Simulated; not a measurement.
Timings for Be32HSe32: PBEsol and HSE06

The system is a supercell of composition Be32HSe32. A run at the HSE06 level (65 atoms, 1×1×1 shifted k mesh) took 58 s, on one NVIDIA GB300 GPU and 8 threads of an Arm Neoverse V2.

Cell: 65 atoms, edges of 10.258 Å, angles of 90°, 16.60 Å³ per atom. Single point with forces, populations and analysis of states, computed with an electronic-structure code. Settings: plane waves to 420 eV with PAW; a 1×1×1 shifted k mesh; spin-polarised; symmetry off. HSE06 took 58 s on one NVIDIA GB300 GPU and 8 threads of an Arm Neoverse V2. Result: largest force 0.100 eV/Å.

At one k point in this cell, the results of HSE06 may be off.

Starting cell: 65 atoms, edges of 10.258 Å, angles of 90°, 16.60 Å³ per atom. Its atoms' positions may differ from those above. Relaxation of the atoms, computed with an electronic-structure code. Further output: populations. Settings: plane waves to 420 eV with PAW; a 1×1×1 shifted k mesh; spin-polarised; symmetry off. PBEsol took 6.5 s on one NVIDIA GB300 GPU and 8 threads of an Arm Neoverse V2. Result: gap 1.20 eV, net moment 1.00 μB.

The HSE06 run was launched with:
    dft run in.yaml --threads 8 --pin off --max-ram 118750MiB --runs-dir r --events-out ev --progress --plain --backend cuda --devices 0,

Each time is the wall time of a single run on a shared host, where other jobs can slow it. Other jobs may have used the GPU too. The program was a development build of December 2026, and later builds may differ in speed. With spin, its times can include a search for a lower state. Gaps lie between the cell's highest filled and lowest empty level on the k mesh. Results belong to these settings; their convergence is not shown here.
